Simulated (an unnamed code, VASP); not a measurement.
# Timings for O20: r²SCAN

The system is a disordered cell of composition O20. A relaxation of the atoms at the r²SCAN-D3(BJ) level (20 atoms, 1×1×1 k mesh) took 6.4 min in the unnamed code, on 2 threads of an Arm Neoverse V1.

Starting cell: 20 atoms, edges of 7.775 Å, angles of 90°, 23.50 Å³ per atom. Relaxation of the atoms, computed with the unnamed code. Settings: plane waves to 500 eV with PAW; a 1×1×1 k mesh; spin-polarised. r²SCAN-D3(BJ) took 6.4 min on 2 threads of an Arm Neoverse V1. Result: gap 2.84 eV, net moment 20.00 μB.

Another structure of this composition: 20 atoms, edges of 7.507 Å, angles of 90°, 21.15 Å³ per atom. Single point with forces, stress and populations, run with VASP 6.6.1. Settings: plane waves to 1000 eV with PAW (O_h); a 1×1×1 k mesh; spin-polarised; PBE. Result: pressure 0.6 GPa, largest force 0.142 eV/Å, net moment 20.00 μB.

The r²SCAN-D3(BJ) run was launched with `dft run input.yaml --threads 2 --pin off --max-ram 5120MiB --backend cpu --events-out ev --progress --plain --runs-dir out`.

Times are wall-clock times, each measured once on a shared host, where other jobs can slow it. The times of the unnamed code are those of a development build of December 2026. Gaps lie between the cell's highest filled and lowest empty level on the k mesh. The 1×1×1 mesh is coarse, and a denser one would cost more. Results belong to these settings; their convergence is not shown here.
